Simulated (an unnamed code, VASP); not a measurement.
# Ti3SnO8: results and run times by method

The system is a periodic cell of composition Ti3SnO8. A run at the HSE06 level (72 atoms, 1×1×1 k mesh) finished in 4.9 min in the unnamed code, on 7 threads of an Arm Neoverse V2.

Cell: 72 atoms, space group P1, edges of 9.304, 9.311 and 9.012 Å, angles of 90°, 10.84 Å³ per atom. Single points with forces, populations and analysis of states, run with the unnamed code. Settings: a 1×1×1 k mesh; no spin polarisation. Each one ran with 7 threads of an Arm Neoverse V2.

| Method | Basis | Gap (eV) | Largest force (eV/Å) | Wall time |
| --- | --- | --- | --- | --- |
| r²SCAN | PAW, 500 eV | 2.41 | 0.345 | 27 s |
| HSE06 | PAW, 420 eV | 3.62 | 0.358 | 4.9 min |

No cost ratio is given, since the runs differ in settings.

The cell is the same as above. Single points with forces and stress, computed with VASP 6.6.1. Settings: no spin polarisation.

| Method | Basis | k mesh | Gap (eV) | Pressure (GPa) | Largest force (eV/Å) | Hardware | Notes |
| --- | --- | --- | --- | --- | --- | --- | --- |
| PBEsol | PAW (O, Sn_d, Ti_sv), 600 eV | 1×1×1 shifted | 2.62 | 0.4 | 0.070 | 1 MPI rank, AMD EPYC (Zen 5) |  |
| r²SCAN | PAW (O, Sn_d, Ti_sv), 660 eV | 1×1×1 | 2.42 | 1.9 | 0.344 | 1 MPI rank, Intel Xeon | also fields on a grid |

Each step of the r²SCAN (VASP) run was launched with `mpirun -np 1 vasp_gam > vasp.out`.

Each time is the wall time of a single run on a shared host, where other jobs can slow it. The unnamed code was a development build of December 2026, and later builds may differ in speed. Gaps are read on the k mesh, which can miss the band edges. Results belong to these settings; their convergence is not shown here.
